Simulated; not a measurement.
# The cost of calculations on Fe3Co

The system is a crystal of composition Fe3Co. A relaxation of cell and atoms at the r²SCAN level (4 atoms, 10×10×14 k mesh) needed 3.7 min, on 1 thread of an Intel Xeon 6975P-C (Granite Rapids).

Starting cell: 4 atoms, space group P4/mmm, edges of 4.024, 4.024 and 2.828 Å, angles of 90°, 11.44 Å³ per atom. Relaxations of cell and atoms, run with an electronic-structure code. Further output: populations. Settings: spin-polarised.
- PBE (plane waves to 420 eV with PAW; 10×10×14 mesh): 2.0 min on 1 thread of an Intel Xeon 6975P-C (Granite Rapids); relaxed volume 11.54 Å³/atom, no gap, net moment 9.25 μB
- PBEsol (plane waves to 420 eV with PAW; 10×10×14 mesh): 3.1 min on 1 thread of an Intel Xeon 6975P-C (Granite Rapids); relaxed volume 10.99 Å³/atom, no gap, net moment 9.01 μB
- r²SCAN (plane waves to 500 eV with PAW; 10×10×14 mesh): 3.7 min on 1 thread of an Intel Xeon 6975P-C (Granite Rapids); relaxed volume 11.47 Å³/atom, no gap, net moment 9.79 μB
- r²SCAN (plane waves to 500 eV with PAW; 12×12×16 mesh): 3.5 min on 4 threads of an Arm Neoverse V1; relaxed volume 11.46 Å³/atom, no gap, net moment 9.77 μB

No ratio to PBE is drawn for r²SCAN (10×10×14 mesh) or r²SCAN (12×12×16 mesh), since the runs differ in hardware or settings.

The r²SCAN (10×10×14 mesh) run was launched with `dft run input.yaml --threads 1 --pin off --max-ram 2560MiB --backend cpu --events-out ev --progress --plain --runs-dir out`.

Each time is the wall time of a single run on a shared host, where other jobs can slow it. The times of the program are those of a development build of December 2026. With spin, its times can include a search for a lower state. Some runs may not have reached the lowest state. The results hold for the settings shown, and need not be converged.
